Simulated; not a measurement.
# How long does r²SCAN take for CClLi2Si?

CClLi2Si (SMILES [Li]1[C][Si][Li]<-[Cl]1) has 5 atoms, and is taken here as neutral and with spin multiplicity 2. A run at the r²SCAN-D4/def2-SVP level (68 basis functions) finished in 6.0 s, on 1 thread of an Intel Xeon Platinum 8259CL (Cascade Lake). Every run below took under ten seconds.

Neighbour distances: Si–C 1.73 Å, Li–Cl 2.20 to 2.26 Å, Li–Si 2.49 Å, Li–C 1.99 Å. Single points, run with an electronic-structure code. Settings: unrestricted. Each one ran with 1 thread of an Intel Xeon Platinum 8259CL (Cascade Lake).
- r²SCAN-D4 (def2-SVP, 68 functions; no search from other starts): 6.0 s; energy −802.45503 hartree
- HF (STO-3G, 33 functions): 2.4 s; energy −792.28445 hartree

No ratio is drawn from the two times, since the runs differ in settings. ⟨S²⟩ of the unrestricted determinant reaches 1.51, against 0.75 for a pure spin state.

The r²SCAN-D4/def2-SVP run was launched with `dft run input.yaml --threads 1 --pin off --max-ram 2610MiB --events-out events.jsonl --progress --plain --runs-dir runs`.

Each time is the wall time of a single run on a host shared with other jobs, which makes it rough. The times of the program are those of a development build of December 2026. Unless noted, its times include a search for a lower state from other starts. The results hold for the settings shown, and need not be converged.
